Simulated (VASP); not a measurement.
# The cost of calculations on B3SnSi2

The system is a crystal of composition B3SnSi2. A run at the r²SCAN level (6 atoms, 12×12×4 k mesh) finished in 4.1 min in VASP, with 1 MPI rank on an Intel Xeon.

Cell: 6 atoms, space group P3m1, edges of 3.186, 3.186 and 9.306 Å, angles of 90°, 90° and 120°, 13.63 Å³ per atom. Single points with forces and stress, computed with VASP 6.6.1. Settings: a 12×12×4 k mesh; no spin polarisation.
- PBE (plane waves to 520 eV with PAW (B, Si, Sn_d)): 68 s with 1 MPI rank on an AMD EPYC 9R45 (Zen 5); no gap, pressure 0.0 GPa, largest force 0.010 eV/Å
- r²SCAN (plane waves to 550 eV with PAW (B, Si, Sn_d)): 4.1 min with 1 MPI rank on an Intel Xeon; no gap, pressure −1.1 GPa, largest force 0.293 eV/Å

No cost ratio is given, since the runs differ in hardware and settings. The time of r²SCAN includes a first step with PBE, which took 67 s.

Each step of the r²SCAN run was launched with `mpirun -np 1 vasp_std > vasp.out`.

Each time is the wall time of a single run on a shared host, where other jobs can slow it. The results hold for the settings shown, and need not be converged.
